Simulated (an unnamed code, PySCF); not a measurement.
# The cost of calculations on C4H4FNOS

C4H4FNOS (SMILES FCOc1ccns1) has 12 atoms, and is taken here as neutral and with spin multiplicity 1. A run at the CCSD(T)/def2-SVP level (136 basis functions) finished in 20 s in the unnamed code, on 4 threads of an Arm Neoverse V2.

Neighbour distances include: N–S 1.68 Å, C–S 1.74 Å, C–F 1.37 Å, C–O 1.35 to 1.39 Å. Single points, computed with the unnamed code. Hardware for each run: 4 threads of an Arm Neoverse V2.
- MP2 (def2-TZVPP, 315 functions; 12 frozen orbitals): 6.6 s; energy −781.69339 hartree, correlation energy −1.48874 hartree
- CCSD(T) (def2-SVP, 136 functions; 12 frozen orbitals): 20 s; energy −780.87006 hartree, correlation energy −1.26441 hartree

No cost ratio is given, since the runs differ in settings.

Another geometry was used too. Neighbour distances include: N–S 1.63 Å, C–S 1.73 Å, C–F 1.37 Å, C–O 1.36 to 1.37 Å. TDDFT calculation with polarisability, computed with PySCF 2.14.0 (with in-house routines). Settings: def2-SVPD (205 functions); density fitting; PBE0 (6 singlets and 2 triplets). Result: lowest singlet excitation 5.67 eV, HOMO–LUMO gap 6.48 eV.

Neighbour distances include: N–S 1.63 Å, C–S 1.73 Å, C–F 1.37 Å, C–O 1.36 to 1.37 Å. Single point, computed with the unnamed code. Settings: def2-SVP (136 functions); no search from other starts. r²SCAN-D4 took 1.6 s on 4 threads of an Arm Neoverse V2. Result: energy −782.16771 hartree.

The CCSD(T)/def2-SVP run was launched with `dft run input.yaml --threads 4 --pin off --max-ram 7830MiB --events-out events.jsonl --progress --plain --runs-dir runs`.

Each time is the wall time of a single run on a shared host, where other jobs can slow it. The unnamed code was a development build of December 2026, and later builds may differ in speed. Unless noted, its times include a search for a lower state from other starts. Results belong to these settings; their convergence is not shown here.
